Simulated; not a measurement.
# Timings for Ba8Zr8O23F: PBEsol and HSE06

The system is a supercell of composition Ba8Zr8O23F with a charge of +1 per cell. A run at the HSE06 level (40 atoms, 1×1×1 shifted k mesh) took 48 s, on one NVIDIA H100 GPU and 2 threads of an AMD EPYC 7R13 (Zen 3). Every run below took under a minute.

Cell: 40 atoms, edges of 8.362 Å, angles of 90°, 14.62 Å³ per atom. Single point with forces, populations and analysis of states, run with an electronic-structure code. Settings: plane waves to 420 eV with PAW; a 1×1×1 shifted k mesh; no spin polarisation; symmetry off. HSE06 took 48 s on one NVIDIA H100 GPU and 2 threads of an AMD EPYC 7R13 (Zen 3). Result: gap 5.61 eV, largest force 0.078 eV/Å.

Starting cell: 40 atoms, edges of 8.362 Å, angles of 90°, 14.62 Å³ per atom. Its atoms' positions may differ from those above. Relaxation of the atoms, computed with an electronic-structure code. Further output: populations and fields on a grid. Settings: plane waves to 420 eV with PAW; a 1×1×1 shifted k mesh; no spin polarisation; symmetry off. PBEsol took 40 s on one NVIDIA H100 GPU and 2 threads of an AMD EPYC 7R13 (Zen 3). Result: gap 3.99 eV.

The HSE06 run was launched with `dft run in.yaml --threads 2 --pin off --max-ram 30400MiB --runs-dir r --events-out ev --progress --plain --backend cuda --devices 0, --max-vram 18GiB`.

Each time is the wall time of a single run on a shared host, where other jobs can slow it. Other jobs may have used the GPU too. The times of the program are those of a development build of December 2026. Gaps lie between the cell's highest filled and lowest empty level on the k mesh. The 1×1×1 mesh is coarse, and a denser one would cost more. Results belong to these settings; their convergence is not shown here.
